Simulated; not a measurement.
# GaBSi2H3F at 2 levels of theory: results, times and hardware

GaBSi2H3F (SMILES B[Si]#[Si][GaH][F]) has 8 atoms, and is taken here as neutral and with spin multiplicity 1. A run at the r²SCAN-D4/def2-SVP level (111 basis functions) took 1.3 s, on 2 threads of an Intel Xeon 6975P-C (Granite Rapids). Every run below took under ten seconds.

Neighbour distances include: Ga–Si 2.48 Å, Ga–F 1.82 Å, Si–Si 2.25 Å, B–Si 1.89 Å. Single points, computed with an electronic-structure code. Hardware for each run: 2 threads of an Intel Xeon 6975P-C (Granite Rapids).
- r²SCAN-D4 (def2-SVP, 111 functions; no search from other starts): 1.3 s; energy −2629.62833 hartree, HOMO–LUMO gap 1.80 eV
- HF (STO-3G, 49 functions): 0.46 s; energy −2596.06819 hartree

No ratio is drawn from the two times, since the runs differ in settings.

The r²SCAN-D4/def2-SVP run was launched with `dft run input.yaml --threads 2 --pin off --max-ram 4350MiB --events-out events.jsonl --progress --plain --runs-dir runs`.

Each time is the wall time of a single run on a host shared with other jobs, which makes it rough. The program was a development build of December 2026, and later builds may differ in speed. Unless noted, its times include a search for a lower state from other starts. The results hold for the settings shown, and need not be converged.
